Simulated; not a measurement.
How long does CCSD(T) take for SiH6O2?

SiH6O2 (SMILES O.O[SiH3]) has 9 atoms, and is taken here as neutral and with spin multiplicity 1. A run at the CCSD(T)/def2-TZVPPD level (230 basis functions) needed 64 s, on 4 threads of an Arm Neoverse V1. Every run below took under five minutes.

Neighbour distances: Si–O 1.64 Å, Si–H 1.48 to 1.49 Å, O–H 0.96 to 0.97 Å. No bond of normal length joins H2O and SiH4O, which come within 1.84 Å. Single points, computed with an electronic-structure code. Each run used 4 threads of an Arm Neoverse V1.

Method     Basis                        Energy (hartree)  Correlation energy (hartree)  HOMO–LUMO gap (eV)  Wall time  Notes
PBE-D4     def2-TZVPPD (230 functions)  −443.35413        –                             –                   1.4 s
revPBE-D4  def2-TZVPPD (230 functions)  −443.57194        –                             –                   1.6 s
B97M-V     def2-TZVPPD (230 functions)  −443.54910        –                             –                   6.0 s
r²SCAN-D4  def2-TZVPPD (230 functions)  −443.56845        –                             –                   2.9 s
HF         STO-3G (25 functions)        −436.73389        –                             –                   0.10 s
HSE06-D4   def2-TZVPPD (230 functions)  −443.37203        –                             –                   1.9 s
PBE0-D4    def2-TZVPPD (230 functions)  −443.38624        –                             7.65                1.9 s
ωB97M-V    def2-TZVPPD (230 functions)  −443.58967        –                             –                   6.0 s
B2PLYP     def2-TZVPPD (230 functions)  −443.45442        –                             –                   3.5 s      7 frozen orbitals
MP2        def2-QZVPPD (406 functions)  −442.99007        −0.69313                      –                   12 s       7 frozen orbitals
CCSD(T)    def2-TZVPPD (230 functions)  −442.97641        −0.69546                      –                   64 s       7 frozen orbitals

On like hardware and at like settings, ωB97M-V/def2-TZVPPD took about 4.1 times as long as PBE-D4/def2-TZVPPD, B2PLYP/def2-TZVPPD about 2.4 times and CCSD(T)/def2-TZVPPD about 44 times. No ratio to PBE-D4/def2-TZVPPD is drawn for MP2/def2-QZVPPD, since the runs differ in settings.

The CCSD(T)/def2-TZVPPD run was launched with:
    dft run in.yaml --threads 4 --pin off --events-out ev --progress --plain --max-ram 9574MiB

Each time is the wall time of a single run on a shared host, where other jobs can slow it. The program was a development build of December 2026, and later builds may differ in speed. Unless noted, its times include a search for a lower state from other starts. Results belong to these settings; their convergence is not shown here.
